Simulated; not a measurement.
What PBE and CCSD(T) cost for VHO3

VHO3 has 5 atoms, and is taken here as neutral and with spin multiplicity 1. A run at the CCSD(T)/def2-TZVPP level (171 basis functions) finished in 58 s, on 4 threads of an Arm Neoverse V1, building on an earlier run. Every run below took under a minute.

Neighbour distances: V–O 1.57 to 1.78 Å, O–O 1.44 Å, V–H 1.64 Å. Single points, run with an electronic-structure code. Settings: no search from other starts; started from an earlier run. Each run used 4 threads of an Arm Neoverse V1.

Method     Basis                       Energy (hartree)  Correlation energy (hartree)  HOMO–LUMO gap (eV)  Dipole (D)  Wall time  Notes
PBE-D4     def2-TZVP (144 functions)   −1169.93102       –                             1.71                1.13        2.2 s      also forces
r²SCAN-D4  def2-TZVP (144 functions)   −1170.22192       –                             2.06                –           2.8 s
B3LYP-D4   def2-TZVP (144 functions)   −1170.34770       –                             3.70                –           2.2 s
PBE0-D4    def2-TZVP (144 functions)   −1169.86746       –                             4.27                –           1.5 s
B2PLYP     def2-TZVP (144 functions)   −1170.03143       –                             –                   –           4.1 s      8 frozen orbitals
CCSD(T)    def2-TZVPP (171 functions)  −1169.30747       −1.37388                      –                   –           58 s       8 frozen orbitals

No ratio to PBE-D4/def2-TZVP is drawn for the higher levels, since the runs differ in settings. The T1 diagnostic reaches 0.045, so coupled cluster is less dependable here than usual.

The CCSD(T)/def2-TZVPP run was launched with:
    dft run in.yaml --threads 4 --pin off --events-out ev --progress --plain --max-ram 3916MiB

Times are wall-clock times, each measured once on a host shared with other jobs, which makes it rough. The times of the program are those of a development build of December 2026. The results hold for the settings shown, and need not be converged.
